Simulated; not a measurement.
How long does PBE0 take for C9H13F9O3Si?

C9H13F9O3Si has 35 atoms, and is taken here with a charge of +1 and with spin multiplicity 2. A run at the PBE0-D4/def2-TZVP level (766 basis functions) needed 19 s, on one NVIDIA H100 GPU and 2 threads of an AMD EPYC 7R13 (Zen 3). Every run below took under a minute.

Neighbour distances include: Si–O 1.67 Å, Si–C 1.87 Å, C–F 1.34 to 1.37 Å, C–O 1.41 to 1.42 Å. Single points, run with an electronic-structure code. Settings: def2-TZVP (766 functions); unrestricted; no search from other starts; density fitting. Hardware for each run: one NVIDIA H100 GPU and 2 threads of an AMD EPYC 7R13 (Zen 3).

Method   Energy (hartree)  Wall time  Notes
PBE-D4   −1763.32982       8.5 s      started from an earlier run
HF       −1757.26415       13 s       started from an earlier run
PBE0-D4  −1763.34916       19 s

No ratio to PBE-D4 is drawn for PBE0-D4, since the runs differ in settings.

The PBE0-D4 run was launched with:
    dft run in.yaml --threads 2 --pin off --events-out ev --progress --plain --max-ram 32768MiB --backend cuda --devices 0, --max-vram 18GiB

Times are wall-clock times, each measured once on a shared host, where other jobs can slow it. Other jobs may have used the GPU too. The program was a development build of December 2026, and later builds may differ in speed. Results belong to these settings; their convergence is not shown here.
